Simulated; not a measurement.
# The cost of calculations on C4H7F

C4H7F (SMILES CC=C(C)F) has 12 atoms, and is taken here as neutral and with spin multiplicity 3, which need not be its ground state. A run at the PBE0/def2-TZVPD level (251 basis functions) took 7.2 s, on 2 threads of an Intel Xeon Platinum 8375C (Ice Lake). Every run below took under ten seconds.

Neighbour distances: C–F 1.36 Å, C–C 1.34 to 1.49 Å, C–H 1.10 Å. Single point, computed with an electronic-structure code. Settings: def2-TZVPD (251 functions); unrestricted. PBE0 took 7.2 s on 2 threads of an Intel Xeon Platinum 8375C (Ice Lake). Result: energy −256.12189 hartree.

Another geometry was used too. Neighbour distances: C–F 1.36 Å, C–C 1.32 to 1.49 Å, C–H 1.08 to 1.09 Å. Single point, computed with an electronic-structure code. Settings: def2-SVP (105 functions); unrestricted; no search from other starts. r²SCAN-D4 took 1.6 s on 2 threads of an Intel Xeon Platinum 8375C (Ice Lake). Result: energy −255.97046 hartree.

The PBE0/def2-TZVPD run was launched with `dft run input.yaml --threads 2 --pin off --max-ram 4350MiB --events-out events.jsonl --progress --plain --runs-dir runs`.

Times are wall-clock times, each measured once on a host shared with other jobs, which makes it rough. The times of the program are those of a development build of December 2026. Unless noted, its times include a search for a lower state from other starts. Results belong to these settings; their convergence is not shown here.
